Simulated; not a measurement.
# What PBE and CCSD(T) cost for H3S2O

H3S2O has 6 atoms, and is taken here with a charge of +1 and with spin multiplicity 1. A run at the CCSD(T)/def2-TZVPP level (157 basis functions) took 19 s, on 2 threads of an Arm Neoverse V2. Every run below took under a minute.

Neighbour distances: S–O 1.60 to 1.72 Å, S–H 1.35 to 1.36 Å. Single points, computed with an electronic-structure code. Settings: def2-TZVPP (157 functions). Each one ran with 2 threads of an Arm Neoverse V2.

| Method | Energy (hartree) | Correlation energy (hartree) | HOMO–LUMO gap (eV) | Wall time | Notes |
| --- | --- | --- | --- | --- | --- |
| PBE-D4 | −872.68661 | – | – | 1.2 s |  |
| r²SCAN-D4 | −873.00585 | – | – | 2.7 s |  |
| B3LYP-D4 | −873.14087 | – | – | 1.8 s |  |
| PBE0-D4 | −872.74251 | – | 4.78 | 1.8 s |  |
| ωB97M-V | −873.02855 | – | – | 5.5 s |  |
| CCSD(T) | −872.02493 | −0.65176 | – | 19 s | 11 frozen orbitals |

With matching settings and hardware, r²SCAN-D4 took about 2.2 times as long as PBE-D4, ωB97M-V about 4.4 times and CCSD(T) about 15 times.

The CCSD(T) run was launched with `dft run in.yaml --threads 2 --pin off --events-out ev --progress --plain --max-ram 4352MiB`.

Each time is the wall time of a single run on a host shared with other jobs, which makes it rough. The times of the program are those of a development build of December 2026. Unless noted, its times include a search for a lower state from other starts. The results hold for the settings shown, and need not be converged.
